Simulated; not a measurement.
# C2H9NSi3: results and run times by method

C2H9NSi3 has 15 atoms, and is taken here as neutral and with spin multiplicity 1. A run at the CCSD(T)/def2-SVP level (141 basis functions) took 12 s, on 4 threads of an Arm Neoverse V2. Every run below took under a minute.

Neighbour distances include: Si–Si 2.62 Å, Si–N 1.74 to 1.77 Å, Si–C 1.88 Å, C–C 1.34 Å. Single points, run with an electronic-structure code. Each run used 4 threads of an Arm Neoverse V2.

| Method | Basis | Energy (hartree) | Correlation energy (hartree) | Wall time | Notes |
| --- | --- | --- | --- | --- | --- |
| MP2 | def2-TZVPP (345 functions) | −1003.24240 | −0.88772 | 7.8 s | 18 frozen orbitals |
| CCSD(T) | def2-SVP (141 functions) | −1002.70551 | −0.81720 | 12 s | 18 frozen orbitals |

No ratio is drawn from the two times, since the runs differ in settings.

Another geometry was used too. Neighbour distances include: Si–Si 2.71 Å, Si–N 1.73 to 1.76 Å, Si–C 1.90 Å, C–C 1.32 Å. Single point, computed with an electronic-structure code. Settings: def2-SVP (141 functions); no search from other starts. r²SCAN-D4 took 1.7 s on 4 threads of an Arm Neoverse V2. Result: energy −1004.34243 hartree.

The CCSD(T)/def2-SVP run was launched with `dft run input.yaml --threads 4 --pin off --max-ram 7830MiB --events-out events.jsonl --progress --plain --runs-dir runs`.

Each time is the wall time of a single run on a host shared with other jobs, which makes it rough. The times of the program are those of a development build of December 2026. Unless noted, its times include a search for a lower state from other starts. The results hold for the settings shown, and need not be converged.
